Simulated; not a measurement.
# How long does r²SCAN take for C2H8Si2?

C2H8Si2 (SMILES CC[Si][SiH3]) has 12 atoms, and is taken here as neutral and with spin multiplicity 1. A run at the r²SCAN-D4/def2-SVP level (104 basis functions) finished in 2.9 s, on 2 threads of an Intel Xeon at 2.5 GHz (Skylake/Cascade Lake). Every run below took under ten seconds.

Neighbour distances include: Si–Si 2.30 Å, Si–C 1.94 Å, C–C 1.53 Å, Si–H 1.48 Å. Single points, computed with an electronic-structure code. Each one ran with 2 threads of an Intel Xeon at 2.5 GHz (Skylake/Cascade Lake).
- r²SCAN-D4 (def2-SVP, 104 functions; no search from other starts): 2.9 s; energy −659.58263 hartree
- HF (STO-3G, 36 functions): 0.41 s; energy −650.61793 hartree

No cost ratio is given, since the runs differ in settings.

The r²SCAN-D4/def2-SVP run was launched with `dft run input.yaml --threads 2 --pin off --max-ram 4350MiB --events-out events.jsonl --progress --plain --runs-dir runs`.

Times are wall-clock times, each measured once on a shared host, where other jobs can slow it. The times of the program are those of a development build of December 2026. Unless noted, its times include a search for a lower state from other starts. The results hold for the settings shown, and need not be converged.
